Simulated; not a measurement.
C4H4F4: results and run times by method

C4H4F4 (SMILES FC1CC1C(F)(F)F) has 12 atoms, and is taken here as neutral and with spin multiplicity 1. A run at the CCSD(T)/def2-SVP level (132 basis functions) needed 32 s, on 4 threads of an Arm Neoverse V1. Every run below took under a minute.

Neighbour distances: C–F 1.34 to 1.36 Å, C–C 1.49 to 1.52 Å, C–H 1.09 Å. Single points, computed with an electronic-structure code. Each run used 4 threads of an Arm Neoverse V1.

Method   Basis                       Energy (hartree)  Correlation energy (hartree)  Wall time  Notes
MP2      def2-TZVPP (304 functions)  −553.40375        −1.63721                      7.2 s      8 frozen orbitals
CCSD(T)  def2-SVP (132 functions)    −552.43395        −1.33612                      32 s       8 frozen orbitals

No cost ratio is given, since the runs differ in settings.

Another geometry was used too. Neighbour distances: C–F 1.34 to 1.35 Å, C–C 1.49 to 1.51 Å, C–H 1.08 Å. Single point, run with an electronic-structure code. Settings: def2-SVP (132 functions); no search from other starts. r²SCAN-D4 took 1.7 s on 2 threads of an Intel Xeon 6975P-C (Granite Rapids). Result: energy −553.50541 hartree, HOMO–LUMO gap 8.67 eV.

The CCSD(T)/def2-SVP run was launched with:
    dft run input.yaml --threads 4 --pin off --max-ram 7830MiB --events-out events.jsonl --progress --plain --runs-dir runs

Each time is the wall time of a single run on a shared host, where other jobs can slow it. The times of the program are those of a development build of December 2026. Unless noted, its times include a search for a lower state from other starts. The results hold for the settings shown, and need not be converged.
